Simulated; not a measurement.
# How long does r²SCAN take for CHFInSi?

CHFInSi (SMILES [CH-]=[Si-][In+][F]) has 5 atoms, and is taken here with a charge of −1 and with spin multiplicity 1. A run at the r²SCAN-D4/def2-SVPD level (107 basis functions) needed 6.6 s, on 1 thread of an AMD EPYC (Zen 3).

Neighbour distances: In–Si 2.79 Å, In–F 2.27 Å, Si–C 1.69 Å, C–H 1.08 Å. Single points, run with an electronic-structure code. Hardware for each run: 1 thread of an AMD EPYC (Zen 3).

| Method | Basis | Energy (hartree) | HOMO–LUMO gap (eV) | Wall time | Notes |
| --- | --- | --- | --- | --- | --- |
| r²SCAN-D4 | def2-SVPD (107 functions) | −617.97462 | 2.27 | 6.6 s | no search from other starts; core potential |
| HF | STO-3G (47 functions) | −6104.10707 | – | 2.5 s |  |

No cost ratio is given, since the runs differ in settings.

The r²SCAN-D4/def2-SVPD run was launched with `dft run input.yaml --threads 1 --pin off --max-ram 2610MiB --events-out events.jsonl --progress --plain --runs-dir runs`.

Each time is the wall time of a single run on a shared host, where other jobs can slow it. The program was a development build of December 2026, and later builds may differ in speed. Unless noted, its times include a search for a lower state from other starts. Results belong to these settings; their convergence is not shown here.
